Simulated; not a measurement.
ZnF2 at 2 levels of theory: results, times and hardware

The system is a periodic cell of composition ZnF2. A relaxation of cell and atoms at the r²SCAN+rVV10 level (6 atoms, 6×6×6 k mesh) took 4.0 min, on 2 threads of an Arm Neoverse V1.

Starting cell: 6 atoms, edges of 4.764 Å, angles of 110.8°, 110° and 107.7°, 13.86 Å³ per atom. Relaxation of cell and atoms, run with an electronic-structure code. Settings: plane waves to 500 eV with PAW; a 6×6×6 k mesh; no spin polarisation. r²SCAN+rVV10 took 4.0 min on 2 threads of an Arm Neoverse V1. Result: relaxed volume 12.30 Å³/atom, gap 4.38 eV.

Starting cell: 6 atoms, space group Ibam, edges of 4.823 Å, angles of 126°, 78.3° and 128°, 11.55 Å³ per atom. Relaxation of cell and atoms, run with an electronic-structure code. Settings: plane waves to 420 eV with PAW; an 8×8×8 k mesh; no spin polarisation. PBEsol took 4.7 min on 2 threads of an Arm Neoverse V1. Result: relaxed volume 13.86 Å³/atom, gap 3.84 eV.

The r²SCAN+rVV10 run was launched with:
    dft run input.yaml --threads 2 --pin off --max-ram 2211MiB --backend cpu --events-out ev --progress --plain --runs-dir out

Each time is the wall time of a single run on a host shared with other jobs, which makes it rough. The program was a development build of December 2026, and later builds may differ in speed. Gaps are read on the k mesh, which can miss the band edges. Results belong to these settings; their convergence is not shown here.
